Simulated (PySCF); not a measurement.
# Timings for CH5AlBrN: r²SCAN, PBE0 and more

CH5AlBrN (SMILES [CH3][Al]([NH2])[Br]) has 9 atoms, and is taken here as neutral and with spin multiplicity 1. A run at the PBE0/def2-SVP level (103 basis functions) took 44 s in PySCF, on 1 thread of an Intel Xeon at 2.7 GHz. Every run below took under five minutes.

Neighbour distances include: Al–Br 2.27 Å, Al–N 1.76 Å, Al–C 1.94 Å, N–H 1.01 Å. Single points with forces, computed with PySCF 2.14.0. Hardware for each run: 1 thread of an Intel Xeon at 2.7 GHz.

| Method | Basis | Energy (hartree) | HOMO–LUMO gap (eV) | Dipole (D) | Wall time | Notes |
| --- | --- | --- | --- | --- | --- | --- |
| r²SCAN | def2-SVP (103 functions) | −2912.02176 | 6.05 | 2.61 | 65 s |  |
| HF | def2-SVP (103 functions) | −2909.22722 | 13.79 | 2.61 | 15 s |  |
| B3LYP | 6-31G* (94 functions) | −2912.30097 | 7.03 | 2.80 | 49 s | Cartesian functions |
| PBE0 | def2-SVP (103 functions) | −2911.58596 | 7.58 | 2.58 | 44 s |  |

On like hardware and at like settings, PBE0/def2-SVP took about 0.68 times as long as r²SCAN/def2-SVP. A ratio under one can come from fewer iterations or a quieter host. No ratio to r²SCAN/def2-SVP is drawn for B3LYP/6-31G*, since the runs differ in settings.

The PBE0/def2-SVP run was launched with `OMP_NUM_THREADS=1 python input.py`.

Times are wall-clock times, each measured once on a shared host, where other jobs can slow it. The results hold for the settings shown, and need not be converged.
